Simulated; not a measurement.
Timings for GeSiH2: PBE, CCSDT(Q) and more

GeSiH2 has 4 atoms, and is taken here as neutral and with spin multiplicity 5, which need not be its ground state. A run at the CCSDT(Q)/cc-pVDZ level (55 basis functions) took 15 s, on 1 thread of an Arm Neoverse V2. Every run below took under a minute.

Neighbour distances: Ge–Si 2.34 Å, Si–H 1.50 Å. Single points, run with an electronic-structure code. Settings: cc-pVDZ (55 functions); unrestricted. Each one ran with 1 thread of an Arm Neoverse V2.

Method    Energy (hartree)  Correlation energy (hartree)  Wall time  Notes
PBE       −2367.01765       –                             1.7 s
r²SCAN    −2367.45118       –                             4.6 s
HF        −2365.30370       –                             1.1 s
B3LYP     −2367.54520       –                             2.4 s
PBE0      −2367.10333       –                             2.4 s
ωB97M-V   −2367.33666       –                             11 s
PBE-QIDH  −2366.62060       –                             2.4 s      19 frozen orbitals
RPA@PBE   −2365.55353       −0.27904                      2.0 s      19 frozen orbitals
CCSD(T)   −2365.46815       −0.16445                      3.0 s      19 frozen orbitals
CCSDT(Q)  −2365.46952       −0.16582                      15 s       19 frozen orbitals

No ratio to PBE is drawn for the higher levels, because of searches for a lower state. CCSDT(Q) lies 1.37 millihartree below CCSD(T).

The CCSDT(Q) run was launched with:
    dft run in.yaml --threads 1 --pin off --events-out ev --progress --plain --max-ram 2393MiB

Each time is the wall time of a single run on a host shared with other jobs, which makes it rough. The times of the program are those of a development build of December 2026. Unless noted, its times include a search for a lower state from other starts. The results hold for the settings shown, and need not be converged.
